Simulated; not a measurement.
# What LDA and CCSD(T) cost for C12H25Br

C12H25Br (SMILES CCCCCCCCCCCCBr) has 38 atoms, and is taken here as neutral and with spin multiplicity 1. A run at the CCSD(T)/def2-SVP level (325 basis functions) finished in 16 s, on one NVIDIA H100 GPU and 11 threads of an AMD EPYC 7R13 (Zen 3).

Neighbour distances: C–Br 1.95 Å, C–C 1.51 to 1.52 Å, C–H 1.09 to 1.10 Å. Single points, run with an electronic-structure code. Each one ran with one NVIDIA H100 GPU and 11 threads of an AMD EPYC 7R13 (Zen 3).

| Method | Basis | Energy (hartree) | Correlation energy (hartree) | HOMO–LUMO gap (eV) | Dipole (D) | Wall time | Notes |
| --- | --- | --- | --- | --- | --- | --- | --- |
| LDA | def2-TZVPP (770 functions) | −3038.63397 | – | 5.61 | – | 3.2 s |  |
| revPBE-D4 | def2-TZVPP (770 functions) | −3046.40335 | – | 5.73 | – | 3.4 s |  |
| B97M-V | def2-TZVPP (770 functions) | −3046.24259 | – | 6.42 | – | 6.0 s |  |
| r²SCAN-D4 | def2-TZVPP (770 functions) | −3046.37527 | – | 6.27 | 2.18 | 4.6 s | also forces |
| CAM-B3LYP-D4 | def2-TZVPP (770 functions) | −3046.55247 | – | 10.47 | – | 4.0 s |  |
| HSE06-D4 | def2-TZVPP (770 functions) | −3045.79924 | – | 7.24 | – | 4.1 s |  |
| PBE0-D4 | def2-TZVPP (770 functions) | −3045.82752 | – | 8.03 | – | 3.4 s |  |
| B2PLYP | def2-TZVPP (770 functions) | −3045.83394 | – | – | – | 6.0 s | 21 frozen orbitals |
| MP2 | def2-TZVPP (770 functions) | −3043.95772 | −2.38145 | – | – | 4.1 s | 21 frozen orbitals |
| RPA@PBE | def2-TZVPP (770 functions) | −3045.39148 | −3.94200 | – | – | 6.5 s | 21 frozen orbitals |
| CCSD(T) | def2-SVP (325 functions) | −3042.93752 | −2.18073 | – | – | 16 s | 21 frozen orbitals |

No ratio to LDA/def2-TZVPP is drawn for the higher levels, because of different settings or a GPU on a shared host.

The CCSD(T)/def2-SVP run was launched with `dft run in.yaml --threads 11 --pin off --events-out ev --progress --plain --max-ram 174080MiB --backend cuda --devices 0, --max-vram 75GiB`.

Times are wall-clock times, each measured once on a shared host, where other jobs can slow it. The program was a development build of December 2026, and later builds may differ in speed. Unless noted, its times include a search for a lower state from other starts. The results hold for the settings shown, and need not be converged.
